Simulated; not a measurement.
# Timings for Si26C28: r²SCAN and HSE06

The system is a supercell of composition Si26C28 with a charge of −1 per cell. A run at the HSE06 level (54 atoms, 1×1×1 shifted k mesh) needed 66 s, on 8 threads of an Intel Xeon Platinum 8375C (Ice Lake), building on an earlier run.

Cell: 54 atoms, edges of 9.291 Å, angles of 60°, 10.50 Å³ per atom. Single points with forces, computed with an electronic-structure code. Settings: spin-polarised; total moment held. Each one ran with 8 threads of an Intel Xeon Platinum 8375C (Ice Lake).
- r²SCAN (plane waves to 500 eV with PAW (an earlier set); 2×2×2 shifted mesh): 32 s; no gap, largest force 0.254 eV/Å, net moment 1.00 μB
- HSE06 (plane waves to 420 eV with PAW (an earlier set); 1×1×1 shifted mesh; started from an earlier run; also populations, field gradients and analysis of states): 66 s; largest force 0.392 eV/Å

No cost ratio is given, since the runs differ in settings. At one k point in this cell, the results of HSE06 may be off.

The HSE06 run was launched with `dft run input.yaml --threads 8 --pin off --max-ram 18841MiB --backend cpu --events-out ev --progress --plain --runs-dir out`.

Times are wall-clock times, each measured once on a host shared with other jobs, which makes it rough. The times of the program are those of a development build of December 2026. With spin, its times can include a search for a lower state. The 1×1×1 mesh is coarse, and a denser one would cost more. Results belong to these settings; their convergence is not shown here.
